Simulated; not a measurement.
# NaGeSiH5 at 2 levels of theory: results, times and hardware

NaGeSiH5 (SMILES [NaH-][GeH+][SiH3]) has 8 atoms, and is taken here as neutral and with spin multiplicity 1. A run at the r²SCAN-D4/def2-SVP level (90 basis functions) needed 4.5 s, on 1 thread of an Intel Xeon at 2.5 GHz (Skylake/Cascade Lake). Every run below took under ten seconds.

Neighbour distances include: Ge–Si 2.38 Å, Na–Ge 2.86 Å, Ge–H 1.64 Å, Si–H 1.46 to 1.49 Å. Single points, computed with an electronic-structure code. Each run used 1 thread of an Intel Xeon at 2.5 GHz (Skylake/Cascade Lake).
- r²SCAN-D4 (def2-SVP, 90 functions; no search from other starts): 4.5 s; energy −2531.19659 hartree
- HF (STO-3G, 41 functions): 0.74 s; energy −2499.91594 hartree

No ratio is drawn from the two times, since the runs differ in settings.

The r²SCAN-D4/def2-SVP run was launched with `dft run input.yaml --threads 1 --pin off --max-ram 2610MiB --events-out events.jsonl --progress --plain --runs-dir runs`.

Times are wall-clock times, each measured once on a shared host, where other jobs can slow it. The program was a development build of December 2026, and later builds may differ in speed. Unless noted, its times include a search for a lower state from other starts. Results belong to these settings; their convergence is not shown here.
